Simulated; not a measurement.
# What PBE and r²SCAN cost for BeRu3

The system is a crystal of composition BeRu3. A relaxation of cell and atoms at the r²SCAN level (4 atoms, 6×6×6 k mesh) took 18 s, on 1 thread of a virtual AMD Turin (Zen 5). Every run below took under a minute.

Starting cell: 4 atoms, space group Fm-3m, edges of 4.273 Å, angles of 60°, 13.79 Å³ per atom. Relaxations of cell and atoms, computed with an electronic-structure code. Settings: a 6×6×6 k mesh; no spin polarisation.

| Method | Basis | Relaxed volume (Å³/atom) | Gap (eV) | Wall time | Hardware |
| --- | --- | --- | --- | --- | --- |
| PBE | PAW, 420 eV | 12.85 | none | 8.2 s | 1 thread, Arm Neoverse V1 |
| r²SCAN | PAW, 500 eV | 12.64 | none | 18 s | 1 thread, virtual AMD Turin (Zen 5) |

No cost ratio is given, since the runs differ in hardware and settings.

The r²SCAN run was launched with `dft run input.yaml --threads 1 --pin off --max-ram 3072MiB --backend cpu --events-out ev --progress --plain --runs-dir out`.

Times are wall-clock times, each measured once on a host shared with other jobs, which makes it rough. The times of the program are those of a development build of December 2026. The results hold for the settings shown, and need not be converged.
